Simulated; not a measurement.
# C7H9Cl3Ti at 3 levels of theory: results, times and hardware

C7H9Cl3Ti has 20 atoms, and is taken here as neutral and with spin multiplicity 3, which need not be its ground state. A run at the PBE0-D4/def2-TZVP level (427 basis functions) needed 2.4 min, on 6 threads of an Intel Xeon 6975P-C (Granite Rapids). Every run below took under five minutes.

Neighbour distances: Ti–Cl 2.22 Å, Ti–C 2.35 Å, C–C 1.42 to 1.49 Å, C–H 1.09 to 1.10 Å. Single points, run with an electronic-structure code. Settings: def2-TZVP (427 functions); unrestricted; no search from other starts. Each run used 6 threads of an Intel Xeon 6975P-C (Granite Rapids).

| Method | Energy (hartree) | Wall time | Notes |
| --- | --- | --- | --- |
| PBE-D4 | −2501.40381 | 21 s | started from an earlier run |
| r²SCAN-D4 | −2502.26065 | 47 s | started from an earlier run |
| PBE0-D4 | −2501.55698 | 2.4 min |  |

No ratio to PBE-D4 is drawn for r²SCAN-D4 or PBE0-D4, because of different settings or a start from an earlier run.

The PBE0-D4 run was launched with `dft run in.yaml --threads 6 --pin off --events-out ev --progress --plain --max-ram 7833MiB`.

Each time is the wall time of a single run on a shared host, where other jobs can slow it. The program was a development build of December 2026, and later builds may differ in speed. Results belong to these settings; their convergence is not shown here.
